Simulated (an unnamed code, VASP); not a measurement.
# What PBE and r²SCAN cost for NdPt3

The system is a crystal of composition NdPt3. A run at the r²SCAN level (8 atoms, 3×3×3 k mesh) finished in 22 min in VASP, with 1 MPI rank on an Intel Xeon.

Starting cell: 4 atoms, space group Pm-3m, edges of 4.313 Å, angles of 90°, 20.06 Å³ per atom. Relaxation of cell and atoms, run with the unnamed code. Settings: plane waves to 660 eV with PAW (another set); a 4×4×4 k mesh; no spin polarisation; PBE. Result: relaxed volume 18.54 Å³/atom, no gap.

Another cell: 8 atoms, space group Pm-3m, edges of 5.740 Å, angles of 60°, 16.72 Å³ per atom. Single point, computed with VASP 6.6.1. Settings: plane waves to 800 eV with PAW (Nd, Pt); a 3×3×3 k mesh; no spin polarisation. r²SCAN took 22 min with 1 MPI rank on an Intel Xeon. Result: no gap, pressure 12.3 GPa.

The time of r²SCAN includes a first step with PBE, which took 9.2 min.

Each step of the r²SCAN run was launched with `mpirun -np 1 vasp_std > vasp.out`.

Each time is the wall time of a single run on a shared host, where other jobs can slow it. The unnamed code was a development build of December 2026. Results belong to these settings; their convergence is not shown here.
